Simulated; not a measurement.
# Timings for ZrPb: PBE and r²SCAN

The system is a crystal of composition ZrPb. A run at the r²SCAN level (8 atoms, 6×2×4 k mesh) needed 1.7 min, on 1 thread of an Arm Neoverse N1.

Cell: 8 atoms, space group P2_1/c, edges of 4.046, 8.770 and 6.940 Å, angles of 90°, 121.2° and 90°, 26.32 Å³ per atom. Single points with forces and stress, run with an electronic-structure code. Settings: no spin polarisation.
- PBE (plane waves to 420 eV with PAW; 12×6×8 mesh; also analysis of states): 15 min on 2 threads of an Arm Neoverse N1; no gap, pressure −0.2 GPa, largest force 0.098 eV/Å
- r²SCAN (plane waves to 500 eV with PAW; 6×2×4 mesh): 1.7 min on 1 thread of an Arm Neoverse N1; no gap, pressure −1.1 GPa, largest force 0.146 eV/Å

No ratio is drawn from the two times, since the runs differ in hardware and settings.

The r²SCAN run was launched with `dft run input.yaml --threads 1 --pin off --max-ram 3072MiB --backend cpu --events-out ev --progress --plain --runs-dir out`.

Each time is the wall time of a single run on a host shared with other jobs, which makes it rough. The times of the program are those of a development build of December 2026. The results hold for the settings shown, and need not be converged.
